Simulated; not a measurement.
# SrZn2 at 3 levels of theory: results, times and hardware

The system is a crystal of composition SrZn2. A relaxation of cell and atoms at the r²SCAN level (6 atoms, 10×10×10 k mesh) took 16 min, on 1 thread of an Arm Neoverse V1.

Starting cell: 6 atoms, space group Imma, edges of 6.016 Å, angles of 133.2°, 99.2° and 98.9°, 24.28 Å³ per atom. Relaxations of cell and atoms, computed with an electronic-structure code. Settings: a 10×10×10 k mesh; no spin polarisation.
- PBE (plane waves to 420 eV with PAW): 6.7 min on 1 thread of an Arm Neoverse V1; relaxed volume 24.18 Å³/atom, no gap
- PBEsol (plane waves to 420 eV with PAW; also fields on a grid): 6.8 min on 1 thread of an AMD EPYC 7R32 (Zen 2); relaxed volume 22.54 Å³/atom, no gap
- r²SCAN (plane waves to 500 eV with PAW; also fields on a grid): 16 min on 1 thread of an Arm Neoverse V1; relaxed volume 23.37 Å³/atom, no gap

No ratio to PBE is drawn for r²SCAN, since the runs differ in settings.

The r²SCAN run was launched with `dft run input.yaml --threads 1 --pin off --max-ram 2560MiB --backend cpu --events-out ev --progress --plain --runs-dir out`.

Times are wall-clock times, each measured once on a shared host, where other jobs can slow it. The program was a development build of December 2026, and later builds may differ in speed. The results hold for the settings shown, and need not be converged.
